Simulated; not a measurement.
# How long does CCSD(T) take for Al3?

Al3 has 3 atoms, and is taken here with a charge of +1 and with spin multiplicity 5, which need not be its ground state. A run at the CCSD(T)/def2-TZVPP level (126 basis functions) took 4.4 s, on 2 threads of an Arm Neoverse V2, building on an earlier run. Every run below took under ten seconds.

Neighbour distances: Al–Al 2.47 Å. Single points, computed with an electronic-structure code. Settings: unrestricted; no search from other starts. Each run used 2 threads of an Arm Neoverse V2.

| Method | Basis | Energy (hartree) | Correlation energy (hartree) | Wall time | Notes |
| --- | --- | --- | --- | --- | --- |
| PBE-D4 | def2-TZVP (111 functions) | −726.53872 | – | 1.4 s | started from an earlier run |
| revPBE-D4 | def2-TZVP (111 functions) | −726.79669 | – | 1.7 s | started from an earlier run |
| r²SCAN-D4 | def2-TZVP (111 functions) | −726.85271 | – | 4.6 s | started from an earlier run |
| HF | STO-3G (27 functions) | −716.69795 | – | 0.10 s |  |
| HSE06-D4 | def2-TZVP (111 functions) | −726.57968 | – | 2.1 s | started from an earlier run |
| ωB97M-V | def2-TZVP (111 functions) | −726.86799 | – | 7.0 s | started from an earlier run |
| ωB97X-V | def2-TZVP (111 functions) | −726.77521 | – | 6.5 s | started from an earlier run |
| MP2 | def2-TZVP (111 functions) | −725.56542 | −0.11087 | 1.1 s | 15 frozen orbitals; started from an earlier run |
| RPA@PBE | def2-TZVP (111 functions) | −725.70610 | −0.29424 | 2.3 s | 15 frozen orbitals; started from an earlier run |
| CCSD(T) | def2-TZVPP (126 functions) | −725.60905 | −0.15441 | 4.4 s | 15 frozen orbitals; started from an earlier run |

No ratio to PBE-D4/def2-TZVP is drawn for the higher levels, because of different settings or a start from an earlier run. The T1 diagnostic reaches 0.048, so coupled cluster is less dependable here than usual.

The CCSD(T)/def2-TZVPP run was launched with `dft run in.yaml --threads 2 --pin off --events-out ev --progress --plain --max-ram 4352MiB`.

Times are wall-clock times, each measured once on a host shared with other jobs, which makes it rough. The program was a development build of December 2026, and later builds may differ in speed. Results belong to these settings; their convergence is not shown here.
